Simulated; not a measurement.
# The cost of calculations on Sn9

Sn9 has 9 atoms, and is taken here with a charge of −1 and with spin multiplicity 2. A run at the PBE0-D4/def2-SVP level (234 basis functions) took 61 s, on 4 threads of an Arm Neoverse V2.

Neighbour distances: Sn–Sn 2.94 to 3.44 Å. Single points, computed with an electronic-structure code. Settings: def2-SVP (234 functions); unrestricted; no search from other starts; core potential. Each run used 4 threads of an Arm Neoverse V2.

| Method | Energy (hartree) | Wall time | Notes |
| --- | --- | --- | --- |
| PBE-D4 | −1929.21178 | 42 s | started from an earlier run |
| BHLYP-D4 | −1928.53208 | 96 s | started from an earlier run |
| PBE0-D4 | −1929.25721 | 61 s |  |

No ratio to PBE-D4 is drawn for BHLYP-D4 or PBE0-D4, because of different settings or a start from an earlier run. The highest filled level lies above zero in at least one run, where the extra charge is then held only by the finite basis.

The PBE0-D4 run was launched with `dft run in.yaml --threads 4 --pin off --events-out ev --progress --plain --max-ram 6963MiB`.

Each time is the wall time of a single run on a shared host, where other jobs can slow it. The program was a development build of December 2026, and later builds may differ in speed. The results hold for the settings shown, and need not be converged.
